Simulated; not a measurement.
# C4H6F2O at 2 levels of theory: results, times and hardware

C4H6F2O (SMILES C=CC(F)(F)OC) has 13 atoms, and is taken here as neutral and with spin multiplicity 1. A run at the r²SCAN-D4/def2-SVP level (128 basis functions) took 2.0 s, on 2 threads of an Intel Xeon at 2.7 GHz. Every run below took under ten seconds.

Neighbour distances: C–F 1.37 to 1.38 Å, C–O 1.34 to 1.43 Å, C–C 1.32 to 1.50 Å, C–H 1.08 to 1.09 Å. Single points, computed with an electronic-structure code. Hardware for each run: 2 threads of an Intel Xeon at 2.7 GHz.
- r²SCAN-D4 (def2-SVP, 128 functions; no search from other starts): 2.0 s; energy −430.38025 hartree
- HF (STO-3G, 41 functions): 0.41 s; energy −422.99328 hartree

No cost ratio is given, since the runs differ in settings.

The r²SCAN-D4/def2-SVP run was launched with `dft run input.yaml --threads 2 --pin off --max-ram 4350MiB --events-out events.jsonl --progress --plain --runs-dir runs`.

Times are wall-clock times, each measured once on a host shared with other jobs, which makes it rough. The program was a development build of December 2026, and later builds may differ in speed. Unless noted, its times include a search for a lower state from other starts. The results hold for the settings shown, and need not be converged.
